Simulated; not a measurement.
# V3N3 at 3 levels of theory: results, times and hardware

V3N3 has 6 atoms, and is taken here with a charge of +1 and with spin multiplicity 2. A run at the PBE0-D4/def2-TZVP level (228 basis functions) took 62 s, on 4 threads of an Arm Neoverse V2. Every run below took under five minutes.

Neighbour distances: V–V 2.09 to 2.40 Å, V–N 1.73 to 1.90 Å. Single points, run with an electronic-structure code. Settings: def2-TZVP (228 functions); unrestricted; no search from other starts. Hardware for each run: 4 threads of an Arm Neoverse V2.
- PBE-D4 (started from an earlier run): 13 s; energy −2995.34641 hartree
- r²SCAN-D4 (started from an earlier run): 69 s; energy −2995.96951 hartree
- PBE0-D4: 62 s; energy −2995.22982 hartree

No ratio to PBE-D4 is drawn for r²SCAN-D4 or PBE0-D4, because of different settings or a start from an earlier run. ⟨S²⟩ of the unrestricted determinant reaches 1.31, against 0.75 for a pure spin state.

The PBE0-D4 run was launched with `dft run in.yaml --threads 4 --pin off --events-out ev --progress --plain --max-ram 4787MiB`.

Each time is the wall time of a single run on a shared host, where other jobs can slow it. The times of the program are those of a development build of December 2026. Results belong to these settings; their convergence is not shown here.
